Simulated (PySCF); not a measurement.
# What revPBE and PBE0 cost for C6H12O2

C6H12O2 (SMILES CCOC1CCCO1) has 20 atoms, and is taken here as neutral and with spin multiplicity 1. An NMR calculation at the PBE0/cc-pVDZ level (172 basis functions) took 13 s in PySCF, on 1 thread of an Arm Neoverse V2.

Neighbour distances: C–O 1.40 to 1.42 Å, C–C 1.53 to 1.54 Å, C–H 1.09 to 1.10 Å. NMR calculations, run with PySCF 2.14.0 (with in-house routines). Settings: density fitting. Each one ran with 1 thread of an Arm Neoverse V2.
- revPBE (pcSseg-1, 196 functions; also field gradients): 35 s; mean C shielding 128.7 ppm, mean H shielding 29.01 ppm, HOMO–LUMO gap 6.57 eV
- PBE0 (cc-pVDZ, 172 functions): 13 s; mean C shielding 148.1 ppm, mean H shielding 29.15 ppm, HOMO–LUMO gap 9.24 eV

No cost ratio is given, since the runs differ in settings.

Each time is the wall time of a single run on a shared host, where other jobs can slow it. Results belong to these settings; their convergence is not shown here.
